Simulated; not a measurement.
# Timings for CHAlNSe: r²SCAN, CCSD(T) and more

CHAlNSe (SMILES [C-]#[N+][AlH][Se]) has 5 atoms, and is taken here as neutral and with spin multiplicity 2. A run at the CCSD(T)/def2-SVP level (83 basis functions) took 30 s, on 1 thread of an Arm Neoverse V1. Every run below took under a minute.

Neighbour distances: Al–Se 2.29 Å, Al–N 1.81 Å, C–N 1.18 Å, Al–H 1.57 Å. Single points, computed with an electronic-structure code. Settings: unrestricted. Hardware for each run: 1 thread of an Arm Neoverse V1.

| Method | Basis | Energy (hartree) | Correlation energy (hartree) | Dipole (D) | Wall time | Notes |
| --- | --- | --- | --- | --- | --- | --- |
| PBE0 | def2-TZVPD (183 functions) | −2736.97920 | – | 2.87 | 45 s | also forces |
| MP2 | def2-TZVPP (166 functions) | −2735.38410 | −0.62270 | – | 32 s | 16 frozen orbitals |
| CCSD(T) | def2-SVP (83 functions) | −2734.83242 | −0.56372 | – | 30 s | 16 frozen orbitals |

No ratio to PBE0/def2-TZVPD is drawn for MP2/def2-TZVPP or CCSD(T)/def2-SVP, since the runs differ in settings.

Another geometry was used too. Neighbour distances: Al–Se 2.29 Å, Al–N 1.82 Å, C–N 1.18 Å, Al–H 1.53 Å. Single point, computed with an electronic-structure code. Settings: def2-SVP (83 functions); unrestricted; no search from other starts. r²SCAN-D4 took 6.9 s on 1 thread of an Arm Neoverse V1. Result: energy −2736.91626 hartree.

The CCSD(T)/def2-SVP run was launched with `dft run input.yaml --threads 1 --pin off --max-ram 2610MiB --events-out events.jsonl --progress --plain --runs-dir runs`.

Times are wall-clock times, each measured once on a host shared with other jobs, which makes it rough. The times of the program are those of a development build of December 2026. Unless noted, its times include a search for a lower state from other starts. Results belong to these settings; their convergence is not shown here.
